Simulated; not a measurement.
# B2BiN at 2 levels of theory: results, times and hardware

The system is a crystal of composition B2BiN. A run at the r²SCAN level (8 atoms, 8×8×8 k mesh) finished in 25 s, on 2 threads of an Arm Neoverse V1. Every run below took under a minute.

Cell: 8 atoms, space group I-42d, edges of 5.465 Å, angles of 129.6°, 129.6° and 74°, 11.80 Å³ per atom. Single points with forces, stress and bands on a path, computed with an electronic-structure code. Settings: an 8×8×8 k mesh; no spin polarisation. Each run used 2 threads of an Arm Neoverse V1.

| Method | Basis | Gap (eV) | Pressure (GPa) | Largest force (eV/Å) | Wall time |
| --- | --- | --- | --- | --- | --- |
| PBE | PAW, 420 eV | 0.22 | 1.3 | 0.261 | 11 s |
| r²SCAN | PAW, 500 eV | 0.44 | 0.0 | 0.000 | 25 s |

No cost ratio is given, since the runs differ in settings.

The r²SCAN run was launched with `dft run input.yaml --threads 2 --pin off --max-ram 3686MiB --backend cpu --events-out ev --progress --plain --runs-dir out`.

Times are wall-clock times, each measured once on a shared host, where other jobs can slow it. The program was a development build of December 2026, and later builds may differ in speed. Gaps are read on the k mesh, which can miss the band edges. The results hold for the settings shown, and need not be converged.
